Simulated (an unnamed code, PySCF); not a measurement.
# C5H7F3N: results and run times by method

C5H7F3N (SMILES CC#[N+]C(C)C(F)(F)F) has 16 atoms, and is taken here with a charge of +1 and with spin multiplicity 1. A run at the CCSD(T)/def2-SVP level (161 basis functions) needed 19 s in the unnamed code, on 4 threads of an Intel Xeon 6975P-C (Granite Rapids).

Neighbour distances: C–F 1.33 to 1.34 Å, C–N 1.16 to 1.43 Å, C–C 1.44 to 1.56 Å, C–H 1.11 Å. Single points, run with the unnamed code. Hardware for each run: 4 threads of an Intel Xeon 6975P-C (Granite Rapids).
- MP2 (def2-TZVPP, 377 functions; 9 frozen orbitals): 6.9 s; energy −547.89978 hartree, correlation energy −1.74190 hartree
- CCSD(T) (def2-SVP, 161 functions; 9 frozen orbitals): 19 s; energy −546.97883 hartree, correlation energy −1.47191 hartree

No ratio is drawn from the two times, since the runs differ in settings.

Another geometry was used too. Neighbour distances: C–F 1.32 to 1.33 Å, C–N 1.15 to 1.39 Å, C–C 1.39 to 1.56 Å, C–H 1.09 to 1.10 Å. NMR calculation, run with PySCF 2.14.0 (with in-house routines). Settings: pcSseg-1 (188 functions); density fitting; PBE0. Result: mean C shielding 121.6 ppm, mean H shielding 28.64 ppm, HOMO–LUMO gap 8.43 eV.

Neighbour distances: C–F 1.32 to 1.33 Å, C–N 1.15 to 1.39 Å, C–C 1.39 to 1.56 Å, C–H 1.09 to 1.10 Å. Single point, run with the unnamed code. Settings: def2-SVP (161 functions); no search from other starts. r²SCAN-D4 took 1.1 s on 4 threads of an Intel Xeon 6975P-C (Granite Rapids). Result: energy −548.06752 hartree.

The CCSD(T)/def2-SVP run was launched with `dft run input.yaml --threads 4 --pin off --max-ram 7830MiB --events-out events.jsonl --progress --plain --runs-dir runs`.

Times are wall-clock times, each measured once on a shared host, where other jobs can slow it. The times of the unnamed code are those of a development build of December 2026. Unless noted, its times include a search for a lower state from other starts. Results belong to these settings; their convergence is not shown here.
